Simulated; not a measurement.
CuGa27P27: results and run times by method

The system is a supercell of composition CuGa27P27 with a charge of +1 per cell. A run at the HSE06 level (55 atoms, 1×1×1 shifted k mesh) took 22 s, on one NVIDIA H100 GPU and 2 threads of an AMD EPYC 7R13 (Zen 3). Every run below took under a minute.

Cell: 55 atoms, edges of 11.565 Å, angles of 60°, 19.88 Å³ per atom. Single points with forces, run with an electronic-structure code. Settings: no spin polarisation. Each run used one NVIDIA H100 GPU and 2 threads of an AMD EPYC 7R13 (Zen 3).

Method  Basis                         k mesh         Gap (eV)  Largest force (eV/Å)  Wall time
PBE     PAW (an earlier set), 420 eV  2×2×2 shifted  1.31      0.048                 5.8 s
r²SCAN  PAW (an earlier set), 500 eV  1×1×1 shifted  1.58      0.066                 10 s
HSE06   PAW (an earlier set), 420 eV  1×1×1 shifted  –         0.036                 22 s

No ratio to PBE is drawn for r²SCAN or HSE06, since the runs differ in settings. At one k point in this cell, the results of HSE06 may be off.

Times are wall-clock times, each measured once on a host shared with other jobs, which makes it rough. Other jobs may have used the GPU too. The times of the program are those of a development build of December 2026. Gaps lie between the cell's highest filled and lowest empty level on the k mesh. Results belong to these settings; their convergence is not shown here.
